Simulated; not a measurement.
# Timings for C3H8ClNSi2: r²SCAN and PBE0

C3H8ClNSi2 (SMILES C[SiH](Cl)[SiH2]CC#N) has 15 atoms, and is taken here as neutral and with spin multiplicity 3, which need not be its ground state. A run at the PBE0/def2-SVPD level (219 basis functions) needed 32 s, on 2 threads of an Intel Xeon at 2.7 GHz.

Neighbour distances include: Si–Cl 2.09 Å, Si–Si 2.35 Å, Si–C 1.87 to 1.92 Å, C–N 1.16 Å. Single point, run with an electronic-structure code. Settings: def2-SVPD (219 functions); unrestricted. PBE0 took 32 s on 2 threads of an Intel Xeon at 2.7 GHz. Result: energy −1211.88187 hartree.

Another geometry was used too. Neighbour distances include: Si–Cl 2.04 Å, Si–Si 2.32 Å, Si–C 1.90 to 1.93 Å, C–N 1.15 Å. Single point, run with an electronic-structure code. Settings: def2-SVP (150 functions); unrestricted; no search from other starts. r²SCAN-D4 took 9.6 s on 2 threads of an Intel Xeon at 2.7 GHz. Result: energy −1212.27615 hartree.

The PBE0/def2-SVPD run was launched with `dft run input.yaml --threads 2 --pin off --max-ram 5220MiB --events-out events.jsonl --progress --plain --runs-dir runs`.

Each time is the wall time of a single run on a shared host, where other jobs can slow it. The program was a development build of December 2026, and later builds may differ in speed. Unless noted, its times include a search for a lower state from other starts. The results hold for the settings shown, and need not be converged.
